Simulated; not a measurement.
# Timings for CH6: PBE, CCSD(T) and more

CH6 (SMILES C.[H][H]) has 7 atoms, and is taken here as neutral and with spin multiplicity 1. A run at the CCSD(T)/def2-TZVPPD level (139 basis functions) took 4.4 s, on 2 threads of an Arm Neoverse V1. Every run below took under ten seconds.

Neighbour distances: C–H 1.09 Å, H–H 0.75 Å. No bond of normal length joins CH4 and H2, which come within 2.80 Å. Single points, computed with an electronic-structure code. Each run used 2 threads of an Arm Neoverse V1.

| Method | Basis | Energy (hartree) | Correlation energy (hartree) | HOMO–LUMO gap (eV) | Wall time | Notes |
| --- | --- | --- | --- | --- | --- | --- |
| PBE-D4 | def2-TZVPPD (139 functions) | −41.63202 | – | – | 0.70 s |  |
| revPBE-D4 | def2-TZVPPD (139 functions) | −41.70050 | – | – | 0.65 s |  |
| B97M-V | def2-TZVPPD (139 functions) | −41.70356 | – | – | 3.0 s |  |
| r²SCAN-D4 | def2-TZVPPD (139 functions) | −41.67252 | – | – | 1.4 s |  |
| HF | STO-3G (11 functions) | −40.84295 | – | – | 0.05 s |  |
| B3LYP-D4 | def2-TZVPPD (139 functions) | −41.72090 | – | – | 0.95 s |  |
| PBE0-D4 | def2-TZVPPD (139 functions) | −41.64517 | – | 11.51 | 0.75 s |  |
| ωB97M-V | def2-TZVPPD (139 functions) | −41.65447 | – | – | 2.8 s |  |
| B2PLYP | def2-TZVPPD (139 functions) | −41.65740 | – | – | 1.3 s | 1 frozen orbital |
| MP2 | def2-QZVPPD (261 functions) | −41.59331 | −0.24343 | – | 3.5 s | 1 frozen orbital |
| CCSD(T) | def2-TZVPPD (139 functions) | −41.61221 | −0.26508 | – | 4.4 s | 1 frozen orbital |

With matching settings and hardware, ωB97M-V/def2-TZVPPD took about as long as B97M-V/def2-TZVPPD, B2PLYP/def2-TZVPPD about 0.43 times as long and CCSD(T)/def2-TZVPPD about 1.4 times as long. A ratio under one can come from fewer iterations or a quieter host. No ratio to B97M-V/def2-TZVPPD is drawn for B3LYP-D4/def2-TZVPPD, PBE0-D4/def2-TZVPPD or MP2/def2-QZVPPD, because of different settings or a very short run.

The CCSD(T)/def2-TZVPPD run was launched with `dft run in.yaml --threads 2 --pin off --events-out ev --progress --plain --max-ram 5222MiB`.

Times are wall-clock times, each measured once on a host shared with other jobs, which makes it rough. The times of the program are those of a development build of December 2026. Unless noted, its times include a search for a lower state from other starts. The results hold for the settings shown, and need not be converged.
